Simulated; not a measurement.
# The cost of calculations on AgSn24O48

The system is a supercell of composition AgSn24O48. A run at the HSE06 level (73 atoms, 1×1×1 k mesh) finished in 3.0 min, on 8 threads of an Intel Xeon Platinum 8559C (Emerald Rapids), building on an earlier run. Every run below took under five minutes.

Cell: 73 atoms, edges of 9.655, 9.655 and 9.714 Å, angles of 90°, 12.40 Å³ per atom. Single points with forces, computed with an electronic-structure code. Settings: spin-polarised; total moment held. Hardware for each run: 8 threads of an Intel Xeon Platinum 8559C (Emerald Rapids).

| Method | Basis | k mesh | Gap (eV) | Largest force (eV/Å) | Net moment (μB) | Wall time | Notes |
| --- | --- | --- | --- | --- | --- | --- | --- |
| PBE | PAW (an earlier set), 420 eV | 2×2×2 shifted | none | 0.847 | 1.00 | 78 s | started from an earlier run; also populations, field gradients and analysis of states |
| r²SCAN | PAW (an earlier set), 500 eV | 1×1×1 | 0.26 | 0.211 | 1.00 | 19 s |  |
| HSE06 | PAW (an earlier set), 420 eV | 1×1×1 | 0.49 | 0.401 | 1.00 | 3.0 min | started from an earlier run; also populations, field gradients and analysis of states |

No ratio to PBE is drawn for r²SCAN or HSE06, since the runs differ in settings. At one k point in this cell, the results of HSE06 may be off.

The HSE06 run was launched with `dft run input.yaml --threads 8 --pin off --max-ram 19783MiB --backend cpu --events-out ev --progress --plain --runs-dir out`.

Times are wall-clock times, each measured once on a host shared with other jobs, which makes it rough. The program was a development build of December 2026, and later builds may differ in speed. With spin, its times can include a search for a lower state. Gaps lie between the cell's highest filled and lowest empty level on the k mesh. The results hold for the settings shown, and need not be converged.
